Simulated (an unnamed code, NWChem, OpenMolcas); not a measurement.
# How long does CCSD(T) take for CH2NOSi?

CH2NOSi has 6 atoms, and is taken here as neutral and with spin multiplicity 2. A run at the CCSD(T)/def2-SVP level (70 basis functions) needed 7.8 s in the unnamed code, on 1 thread of an Arm Neoverse V2.

Neighbour distances: Si–N 1.72 Å, C–O 1.17 Å, C–N 1.20 Å, Si–H 1.49 Å. Single points, run with the unnamed code. Settings: def2-SVP (70 functions); unrestricted. Each one ran with 1 thread of an Arm Neoverse V2.

| Method | Energy (hartree) | Correlation energy (hartree) | Wall time | Notes |
| --- | --- | --- | --- | --- |
| BLYP | −458.51142 | – | 2.0 s |  |
| PBE | −458.21217 | – | 2.0 s |  |
| r²SCAN | −458.43184 | – | 5.1 s |  |
| HF | −457.05741 | – | 0.70 s |  |
| B3LYP | −458.56360 | – | 2.7 s |  |
| PBE0-D4 | −458.23781 | – | 2.7 s |  |
| ωB97M-V | −458.46490 | – | 11 s |  |
| B2PLYP | −458.26231 | – | 3.6 s | 8 frozen orbitals |
| MP2 | −457.59385 | −0.53644 | 0.78 s | 8 frozen orbitals |
| RPA@PBE | −457.85706 | −0.84519 | 2.8 s | 8 frozen orbitals |
| CCSD(T) | −457.63269 | −0.57528 | 7.8 s | 8 frozen orbitals |

No ratio to PBE is drawn for the higher levels, because of different settings or searches for a lower state. MP2 gives 93 % of the correlation energy of CCSD(T).

Another geometry was used too. Neighbour distances: Si–N 1.71 Å, C–O 1.16 Å, C–N 1.19 Å, Si–H 1.49 Å. Single points, run with OpenMolcas 26.06. Settings: 6-311+G** (108 functions); unrestricted. Hardware for each run: 1 thread of an Intel Xeon 6975P-C (Granite Rapids).

| Method | Energy (hartree) | Dipole (D) | Notes |
| --- | --- | --- | --- |
| PBE | −458.48583 | 1.86 | also forces |
| r²SCAN | −458.70647 | 1.96 |  |
| HF | −457.33286 | 2.36 | also forces |
| PBE0 | −458.50564 | 2.05 | also forces |

With matching settings and hardware, PBE0 took about as long as PBE. No ratio to PBE is drawn for r²SCAN, since the runs differ in settings.

The geometry is the same as just above. Single points with forces, run with NWChem 7.3.0. Settings: 6-311+G** (108 functions); unrestricted. Each one ran with 1 thread of an Intel Xeon 6975P-C (Granite Rapids).

| Method | Energy (hartree) | Correlation energy (hartree) | Dipole (D) | Notes |
| --- | --- | --- | --- | --- |
| PBE | −458.48583 | – | 1.86 |  |
| HF | −457.33286 | – | 2.36 |  |
| B3LYP | −458.84107 | – | 2.04 |  |
| MP2 | −457.90274 | −0.56988 | – | 8 frozen orbitals |

On like hardware and at like settings, B3LYP took about as long as PBE. No ratio to PBE is drawn for MP2, since the runs differ in settings.

The CCSD(T)/def2-SVP run was launched with `dft run job.yaml --threads 1 --pin off --max-ram 3480MiB --events-out events.jsonl --progress --plain --runs-dir runs`.

Each time is the wall time of a single run on a host shared with other jobs, which makes it rough. The times of the unnamed code are those of a development build of December 2026. Unless noted, its times include a search for a lower state from other starts. The results hold for the settings shown, and need not be converged.
